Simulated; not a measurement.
# BeGaH3SO at 2 levels of theory: results, times and hardware

BeGaH3SO has 7 atoms, and is taken here as neutral and with spin multiplicity 3, which need not be its ground state. A run at the PBE0/def2-TZVPD level (189 basis functions) finished in 22 s, on 2 threads of an Arm Neoverse V1. Every run below took under a minute.

Neighbour distances include: Ga–S 2.16 Å, Ga–O 1.96 Å, Be–Ga 2.66 Å, Be–S 2.12 Å. Single point, computed with an electronic-structure code. Settings: def2-TZVPD (189 functions); unrestricted. PBE0 took 22 s on 2 threads of an Arm Neoverse V1. Result: energy −2414.33812 hartree.

Another geometry was used too. Neighbour distances include: Ga–S 2.15 Å, Ga–O 1.92 Å, Be–Ga 2.52 Å, Be–S 2.05 Å. Single point, run with an electronic-structure code. Settings: def2-SVP (88 functions); unrestricted; no search from other starts. r²SCAN-D4 took 6.0 s on 2 threads of an Arm Neoverse V1. Result: energy −2414.25530 hartree.

The PBE0/def2-TZVPD run was launched with `dft run input.yaml --threads 2 --pin off --max-ram 4350MiB --events-out events.jsonl --progress --plain --runs-dir runs`.

Times are wall-clock times, each measured once on a host shared with other jobs, which makes it rough. The times of the program are those of a development build of December 2026. Unless noted, its times include a search for a lower state from other starts. The results hold for the settings shown, and need not be converged.
